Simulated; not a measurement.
# What PBEsol and HSE06 cost for AgGaS2

The system is a periodic cell of composition AgGaS2. A run at the HSE06 level (64 atoms, 1×1×1 k mesh) needed 40 s, on one NVIDIA GB300 GPU and 8 threads of an Arm Neoverse V2. Every run below took under a minute.

Cell: 64 atoms, space group P1, edges of 11.304, 11.304 and 10.496 Å, angles of 90°, 20.96 Å³ per atom. Single points with forces, populations and analysis of states, computed with an electronic-structure code. Settings: a 1×1×1 k mesh; no spin polarisation. Hardware for each run: one NVIDIA GB300 GPU and 8 threads of an Arm Neoverse V2.
- PBEsol (plane waves to 420 eV with PAW; also stress): 3.6 s; gap 0.60 eV, largest force 11.171 eV/Å
- r²SCAN (plane waves to 500 eV with PAW): 7.1 s; gap 1.09 eV, largest force 11.429 eV/Å
- HSE06 (plane waves to 420 eV with PAW): 40 s; gap 1.76 eV, largest force 11.726 eV/Å

No ratio to PBEsol is drawn for r²SCAN or HSE06, since the runs differ in settings. From PBEsol to HSE06 the gap goes from 0.60 to 1.76 eV. The forces show that the atoms are well away from equilibrium.

Each time is the wall time of a single run on a shared host, where other jobs can slow it. Other jobs may have used the GPU too. The program was a development build of December 2026, and later builds may differ in speed. Gaps are read on the k mesh, which can miss the band edges. The results hold for the settings shown, and need not be converged.
